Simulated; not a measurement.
# CHBF2 at 6 levels of theory: results, times and hardware

CHBF2 has 5 atoms, and is taken here as neutral and with spin multiplicity 1. A run at the CCSD(T)/def2-TZVPP level (138 basis functions) needed 17 s, on 2 threads of an Intel Xeon Platinum 8488C (Sapphire Rapids).

Neighbour distances: B–F 1.32 Å, B–C 1.52 Å, C–H 1.09 Å. Single points, run with an electronic-structure code. Settings: def2-TZVPP (138 functions). Each one ran with 2 threads of an Intel Xeon Platinum 8488C (Sapphire Rapids).

| Method | Energy (hartree) | Correlation energy (hartree) | HOMO–LUMO gap (eV) | Wall time | Notes |
| --- | --- | --- | --- | --- | --- |
| PBE-D4 | −263.04180 | – | – | 1.1 s |  |
| r²SCAN-D4 | −263.20079 | – | – | 1.8 s |  |
| B3LYP-D4 | −263.33832 | – | – | 1.1 s |  |
| PBE0-D4 | −263.04980 | – | 3.43 | 1.2 s |  |
| ωB97M-V | −263.25808 | – | – | 3.6 s |  |
| CCSD(T) | −262.87863 | −0.75477 | – | 17 s | 4 frozen orbitals |

At the same numerical settings on the same kind of machine, r²SCAN-D4 took about 1.7 times as long as PBE-D4, ωB97M-V about 3.4 times and CCSD(T) about 16 times.

The CCSD(T) run was launched with `dft run in.yaml --threads 2 --pin off --events-out ev --progress --plain --max-ram 4352MiB`.

Each time is the wall time of a single run on a host shared with other jobs, which makes it rough. The times of the program are those of a development build of December 2026. Unless noted, its times include a search for a lower state from other starts. The results hold for the settings shown, and need not be converged.
